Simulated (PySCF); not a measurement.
# How long does B3LYP take for C5H8O2?

C5H8O2 (SMILES C=COC(=O)CC) has 15 atoms, and is taken here as neutral and with spin multiplicity 1. A TDDFT calculation at the B3LYP/def2-SVPD level (210 basis functions) finished in 20 s in PySCF, on 1 thread of an Intel Xeon Platinum 8581C (Emerald Rapids). Every run below took under a minute.

Neighbour distances: C–O 1.20 to 1.37 Å, C–C 1.33 to 1.51 Å, C–H 1.09 to 1.10 Å. TDDFT calculation with polarisability, run with PySCF 2.14.0 (with in-house routines). Settings: def2-SVPD (210 functions); density fitting; continuum solvent, chloroform. B3LYP (6 singlets) took 20 s on 1 thread of an Intel Xeon Platinum 8581C (Emerald Rapids). Result: lowest singlet excitation 5.81 eV, HOMO–LUMO gap 6.40 eV.

The geometry is the same as above. NMR calculation with field gradients, run with PySCF 2.14.0 (with in-house routines). Settings: pcSseg-1 (159 functions); density fitting; continuum solvent, chloroform. PBE0 took 14 s on 1 thread of an Intel Xeon Platinum 8581C (Emerald Rapids). Result: mean C shielding 91.8 ppm, mean H shielding 28.00 ppm, HOMO–LUMO gap 6.99 eV.

Each time is the wall time of a single run on a host shared with other jobs, which makes it rough. Results belong to these settings; their convergence is not shown here.
